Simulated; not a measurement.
# The cost of calculations on CH2FO2

CH2FO2 (SMILES [F].[O][CH]O) has 6 atoms, and is taken here as neutral and with spin multiplicity 2. A run at the r²SCAN-D4/def2-SVP level (66 basis functions) finished in 2.8 s, on 1 thread of an Arm Neoverse V1. Every run below took under ten seconds.

Neighbour distances: C–O 1.20 to 1.31 Å, O–H 0.97 Å, C–H 1.10 Å. No bond of normal length joins CH2O2 and F, which come within 2.09 Å. Single points, computed with an electronic-structure code. Settings: unrestricted. Each run used 1 thread of an Arm Neoverse V1.
- r²SCAN-D4 (def2-SVP, 66 functions; no search from other starts): 2.8 s; energy −289.14024 hartree
- HF (STO-3G, 22 functions): 0.56 s; energy −284.19247 hartree

No ratio is drawn from the two times, since the runs differ in settings.

The r²SCAN-D4/def2-SVP run was launched with `dft run input.yaml --threads 1 --pin off --max-ram 2610MiB --events-out events.jsonl --progress --plain --runs-dir runs`.

Each time is the wall time of a single run on a host shared with other jobs, which makes it rough. The program was a development build of December 2026, and later builds may differ in speed. Unless noted, its times include a search for a lower state from other starts. The results hold for the settings shown, and need not be converged.
